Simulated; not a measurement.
# The cost of calculations on PbS2

PbS2 has 3 atoms, and is taken here as neutral and with spin multiplicity 1. A run at the CCSD(T)/def2-TZVPPD level (158 basis functions) finished in 23 s, on 4 threads of an Arm Neoverse V2, building on an earlier run. Every run below took under a minute.

Neighbour distances: Pb–S 2.43 Å. Single points, computed with an electronic-structure code. Settings: no search from other starts; core potential; started from an earlier run. Each run used 4 threads of an Arm Neoverse V2.
- PBE-D4 (def2-TZVPD, 148 functions): 1.1 s; energy −988.97931 hartree, HOMO–LUMO gap 0.39 eV
- r²SCAN-D4 (def2-TZVPD, 148 functions): 2.8 s; energy −989.30797 hartree, HOMO–LUMO gap 0.55 eV
- PBE0-D4 (def2-TZVPD, 148 functions): 1.8 s; energy −988.98964 hartree, HOMO–LUMO gap 2.02 eV
- CCSD(T) (def2-TZVPPD, 158 functions; 14 frozen orbitals): 23 s; energy −987.66348 hartree, correlation energy −0.78046 hartree

No ratio to PBE-D4/def2-TZVPD is drawn for r²SCAN-D4/def2-TZVPD, PBE0-D4/def2-TZVPD or CCSD(T)/def2-TZVPPD, because of different settings or a start from an earlier run.

The CCSD(T)/def2-TZVPPD run was launched with `dft run in.yaml --threads 4 --pin off --events-out ev --progress --plain --max-ram 3916MiB`.

Times are wall-clock times, each measured once on a shared host, where other jobs can slow it. The times of the program are those of a development build of December 2026. Results belong to these settings; their convergence is not shown here.
